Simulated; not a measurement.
# C3H9AlS: results and run times by method

C3H9AlS has 14 atoms, and is taken here as neutral and with spin multiplicity 3, which need not be its ground state. A run at the ωB97X-V/cc-pVTZ level (284 basis functions) needed 33 s, on 4 threads of an Intel Xeon Platinum 8488C (Sapphire Rapids). Every run below took under a minute.

Neighbour distances include: Al–S 2.42 Å, C–S 1.81 to 1.85 Å, Al–C 1.96 Å, C–C 1.51 Å. Single points, computed with an electronic-structure code. Settings: unrestricted. Hardware for each run: 4 threads of an Intel Xeon Platinum 8488C (Sapphire Rapids).

| Method | Basis | Energy (hartree) | Dipole (D) | Wall time | Notes |
| --- | --- | --- | --- | --- | --- |
| revPBE | aug-cc-pVTZ (445 functions) | −760.08748 | 3.88 | 23 s | also forces |
| ωB97X-V | cc-pVTZ (284 functions) | −760.08799 | – | 33 s |  |

No cost ratio is given, since the runs differ in settings.

The ωB97X-V/cc-pVTZ run was launched with `dft run in.yaml --threads 4 --pin off --events-out ev --progress --plain --max-ram 10444MiB`.

Times are wall-clock times, each measured once on a host shared with other jobs, which makes it rough. The program was a development build of December 2026, and later builds may differ in speed. Unless noted, its times include a search for a lower state from other starts. Results belong to these settings; their convergence is not shown here.
